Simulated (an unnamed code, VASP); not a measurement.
The cost of calculations on SnGeI6

The system is a crystal of composition SnGeI6. A relaxation of cell and atoms at the r²SCAN+rVV10 level (8 atoms, 4×4×4 k mesh) finished in 72 s in the unnamed code, on 4 threads of an Arm Neoverse V2.

Starting cell: 8 atoms, space group R-3m, edges of 8.652 Å, angles of 113°, 52.59 Å³ per atom. Relaxation of cell and atoms, run with the unnamed code. Settings: plane waves to 500 eV with PAW; a 4×4×4 k mesh; no spin polarisation. r²SCAN+rVV10 took 72 s on 4 threads of an Arm Neoverse V2. Result: relaxed volume 52.73 Å³/atom, gap 0.45 eV.

The cell is the same as at the start above. Single point with forces and stress, computed with VASP 6.6.1. Settings: plane waves to 500 eV with PAW (Ge_d, I, Sn_d); a 4×4×4 k mesh; no spin polarisation; PBEsol with 1 MPI rank on an Intel Xeon. Result: gap 0.36 eV, pressure 0.0 GPa, largest force 0.009 eV/Å.

The r²SCAN+rVV10 run was launched with:
    dft run input.yaml --threads 4 --pin off --max-ram 4608MiB --backend cpu --events-out ev --progress --plain --runs-dir out

Each time is the wall time of a single run on a shared host, where other jobs can slow it. The times of the unnamed code are those of a development build of December 2026. Gaps are read on the k mesh, which can miss the band edges. The results hold for the settings shown, and need not be converged.
